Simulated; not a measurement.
# The cost of calculations on Zn5O5

Zn5O5 has 10 atoms, and is taken here as neutral and with spin multiplicity 1. A run at the PBE0-D4/def2-TZVPD level (455 basis functions) needed 46 s, on 4 threads of an Arm Neoverse V1. Every run below took under a minute.

Neighbour distances: Zn–Zn 2.77 Å, Zn–O 1.81 Å. Single points, run with an electronic-structure code. Settings: def2-TZVPD (455 functions); no search from other starts. Hardware for each run: 4 threads of an Arm Neoverse V1.
- LDA (started from an earlier run): 11 s; energy −9256.39864 hartree, HOMO–LUMO gap 2.48 eV
- PBE-D4 (started from an earlier run): 19 s; energy −9271.75962 hartree, HOMO–LUMO gap 2.53 eV
- PBE0-D4: 46 s; energy −9271.79159 hartree, HOMO–LUMO gap 4.68 eV

No ratio to PBE-D4 is drawn for PBE0-D4, since the runs differ in settings.

The PBE0-D4 run was launched with `dft run in.yaml --threads 4 --pin off --events-out ev --progress --plain --max-ram 6963MiB`.

Each time is the wall time of a single run on a host shared with other jobs, which makes it rough. The program was a development build of December 2026, and later builds may differ in speed. The results hold for the settings shown, and need not be converged.
